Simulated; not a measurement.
# Timings for Ge3F5: PBE, PBE0 and more

Ge3F5 has 8 atoms, and is taken here with a charge of +1 and with spin multiplicity 1. A run at the PBE0-D4/def2-TZVP level (299 basis functions) finished in 13 s, on 4 threads of an Arm Neoverse V1. Every run below took under a minute.

Neighbour distances: Ge–Ge 2.65 to 2.67 Å, Ge–F 1.74 to 1.99 Å. Single points, computed with an electronic-structure code. Settings: no search from other starts. Hardware for each run: 4 threads of an Arm Neoverse V1.
- LDA (def2-TZVP, 299 functions; started from an earlier run): 3.1 s; energy −6717.76760 hartree, HOMO–LUMO gap 2.31 eV
- PBE-D3(BJ)-ATM (def2-TZVPP, 299 functions): 5.5 s; energy −6728.98611 hartree
- PBE0-D4 (def2-TZVP, 299 functions): 13 s; energy −6729.10528 hartree, HOMO–LUMO gap 3.84 eV

No ratio to PBE-D3(BJ)-ATM/def2-TZVPP is drawn for PBE0-D4/def2-TZVP, since the runs differ in settings.

The PBE0-D4/def2-TZVP run was launched with `dft run in.yaml --threads 4 --pin off --events-out ev --progress --plain --max-ram 6963MiB`.

Each time is the wall time of a single run on a host shared with other jobs, which makes it rough. The program was a development build of December 2026, and later builds may differ in speed. The results hold for the settings shown, and need not be converged.
